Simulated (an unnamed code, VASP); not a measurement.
# How long does r²SCAN take for AuAgCl4?

The system is a crystal of composition AuAgCl4. A relaxation of cell and atoms at the r²SCAN+rVV10 level (6 atoms, 4×6×4 k mesh) took 2.4 min in the unnamed code, on 2 threads of an Arm Neoverse V1.

Starting cell: 6 atoms, space group Cmmm, edges of 5.867, 3.956 and 5.869 Å, angles of 90°, 91° and 90°, 22.70 Å³ per atom. Relaxation of cell and atoms, run with the unnamed code. Settings: plane waves to 500 eV with PAW; a 4×6×4 k mesh; no spin polarisation. r²SCAN+rVV10 took 2.4 min on 2 threads of an Arm Neoverse V1. Result: relaxed volume 23.12 Å³/atom, no gap.

The cell is the same as at the start above. Single point with forces, stress and fields on a grid, run with VASP 6.6.1. Settings: plane waves to 500 eV with PAW (Ag, Au, Cl); a 4×6×4 k mesh; no spin polarisation. PBEsol result: no gap, pressure −0.1 GPa, largest force 0.007 eV/Å.

The r²SCAN+rVV10 run was launched with `dft run input.yaml --threads 2 --pin off --max-ram 2211MiB --backend cpu --events-out ev --progress --plain --runs-dir out`.

Each time is the wall time of a single run on a host shared with other jobs, which makes it rough. The times of the unnamed code are those of a development build of December 2026. The results hold for the settings shown, and need not be converged.
